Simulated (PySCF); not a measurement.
The cost of calculations on C2H12Cl2N2O2Si3

C2H12Cl2N2O2Si3 (SMILES C[Si](C)(N[SiH](O)Cl)N[SiH](O)Cl) has 23 atoms, and is taken here as neutral and with spin multiplicity 1. An NMR calculation at the PBE0/6-31G* level (198 basis functions) took 50 s in PySCF, on 1 thread of an Arm Neoverse V1. Every run below took under five minutes.

Neighbour distances include: Si–Cl 2.01 to 2.04 Å, Si–O 1.61 to 1.62 Å, Si–N 1.72 to 1.75 Å, Si–C 1.90 Å. NMR calculations, run with PySCF 2.14.0 (with in-house routines). Settings: 6-31G* (198 functions); density fitting. Each run used 1 thread of an Arm Neoverse V1.

Method     Mean C shielding (ppm)  Mean H shielding (ppm)  HOMO–LUMO gap (eV)  Wall time
CAM-B3LYP  193.9                   30.80                   10.83               76 s
PBE0       195.1                   30.70                   8.38                50 s

Each time is the wall time of a single run on a shared host, where other jobs can slow it. The results hold for the settings shown, and need not be converged.
